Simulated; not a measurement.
What BLYP and CCSD(T) cost for C4H12N2Si

C4H12N2Si (SMILES CN(C)[Si]N(C)C) has 19 atoms, and is taken here as neutral and with spin multiplicity 1. A run at the CCSD(T)/def2-TZVPP level (396 basis functions) finished in 20 s, on one NVIDIA H100 GPU and 2 threads of an AMD EPYC 7R13 (Zen 3).

Neighbour distances: Si–N 1.73 Å, C–N 1.44 to 1.45 Å, C–H 1.09 to 1.10 Å. Single points, run with an electronic-structure code. Hardware for each run: one NVIDIA H100 GPU and 2 threads of an AMD EPYC 7R13 (Zen 3).

Method     Basis                       Energy (hartree)  Correlation energy (hartree)  HOMO–LUMO gap (eV)  Dipole (D)  Wall time  Notes
BLYP-D4    def2-TZVPP (396 functions)  −558.66233        –                             3.37                –           18 s
revPBE-D4  def2-TZVPP (396 functions)  −558.66283        –                             3.37                –           20 s
B97M-V     def2-TZVPP (396 functions)  −558.66928        –                             3.74                –           18 s
r²SCAN-D4  def2-TZVPP (396 functions)  −558.57041        –                             3.65                2.12        19 s       also forces
HSE06-D4   def2-TZVPP (396 functions)  −558.30138        –                             4.48                –           13 s
PBE0-D4    def2-TZVPP (396 functions)  −558.32463        –                             5.25                –           15 s
ωB97X-V    def2-TZVPP (396 functions)  −558.63248        –                             9.50                –           16 s
PBE-QIDH   def2-TZVPP (396 functions)  −558.18818        –                             –                   –           9.0 s      11 frozen orbitals
MP2        def2-QZVPP (772 functions)  −557.73247        −1.31698                      –                   –           14 s       11 frozen orbitals
RPA@PBE    def2-TZVPP (396 functions)  −558.37330        −2.05801                      –                   –           7.5 s      11 frozen orbitals
CCSD(T)    def2-TZVPP (396 functions)  −557.74969        −1.35622                      –                   –           20 s       11 frozen orbitals

No ratio to BLYP-D4/def2-TZVPP is drawn for the higher levels, because of different settings or a GPU on a shared host. A busy host probably lengthened several of these runs.

The CCSD(T)/def2-TZVPP run was launched with:
    dft run in.yaml --threads 2 --pin off --events-out ev --progress --plain --max-ram 32768MiB --backend cuda --devices 0, --max-vram 18GiB

Times are wall-clock times, each measured once on a host shared with other jobs, which makes it rough. Other jobs may have used the GPU too. The times of the program are those of a development build of December 2026. Unless noted, its times include a search for a lower state from other starts. Results belong to these settings; their convergence is not shown here.
